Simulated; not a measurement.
Mg64Si33: results and run times by method

The system is a supercell of composition Mg64Si33. A run at the HSE06 level (97 atoms, 1×1×1 shifted k mesh) finished in 79 s, on one NVIDIA GB200 GPU and 8 threads of an Arm Neoverse V2. Every run below took under five minutes.

Cell: 97 atoms, edges of 12.649 Å, angles of 90°, 20.87 Å³ per atom. Single point with forces, populations and analysis of states, run with an electronic-structure code. Settings: plane waves to 420 eV with PAW; a 1×1×1 shifted k mesh; spin-polarised; symmetry off. HSE06 took 79 s on one NVIDIA GB200 GPU and 8 threads of an Arm Neoverse V2. Result: largest force 0.234 eV/Å.

At one k point in this cell, the results of HSE06 may be off.

Starting cell: 97 atoms, edges of 12.649 Å, angles of 90°, 20.87 Å³ per atom. Its atoms' positions may differ from those above. Relaxation of the atoms, run with an electronic-structure code. Further output: populations. Settings: plane waves to 420 eV with PAW; a 1×1×1 shifted k mesh; no spin polarisation; symmetry off. PBEsol took 14 s on one NVIDIA GB200 GPU and 8 threads of an Arm Neoverse V2. Result: gap 0.15 eV.

The HSE06 run was launched with:
    dft run in.yaml --threads 8 --pin off --max-ram 118750MiB --runs-dir r --events-out ev --progress --plain --backend cuda --devices 0, --max-vram 170GiB

Each time is the wall time of a single run on a host shared with other jobs, which makes it rough. Other jobs may have used the GPU too. The program was a development build of December 2026, and later builds may differ in speed. With spin, its times can include a search for a lower state. Gaps lie between the cell's highest filled and lowest empty level on the k mesh. The results hold for the settings shown, and need not be converged.
